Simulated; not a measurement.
# Timings for C3H12OSiZr: PBE, PBE0 and more

C3H12OSiZr has 18 atoms, and is taken here as neutral and with spin multiplicity 3, which need not be its ground state. A run at the PBE0-D4/def2-TZVP level (273 basis functions) finished in 36 s, on 4 threads of an Arm Neoverse V2. Every run below took under a minute.

Neighbour distances include: Zr–O 1.94 Å, Zr–C 2.22 Å, Si–O 1.66 Å, Si–H 1.49 Å. Single points, computed with an electronic-structure code. Settings: def2-TZVP (273 functions); unrestricted; no search from other starts; core potential. Each one ran with 4 threads of an Arm Neoverse V2.

| Method | Energy (hartree) | Wall time | Notes |
| --- | --- | --- | --- |
| PBE-D4 | −532.95367 | 18 s | started from an earlier run |
| r²SCAN-D4 | −533.22471 | 37 s | started from an earlier run |
| PBE0-D4 | −532.97082 | 36 s |  |

No ratio to PBE-D4 is drawn for r²SCAN-D4 or PBE0-D4, because of different settings or a start from an earlier run.

The PBE0-D4 run was launched with `dft run in.yaml --threads 4 --pin off --events-out ev --progress --plain --max-ram 4787MiB`.

Times are wall-clock times, each measured once on a host shared with other jobs, which makes it rough. The program was a development build of December 2026, and later builds may differ in speed. The results hold for the settings shown, and need not be converged.
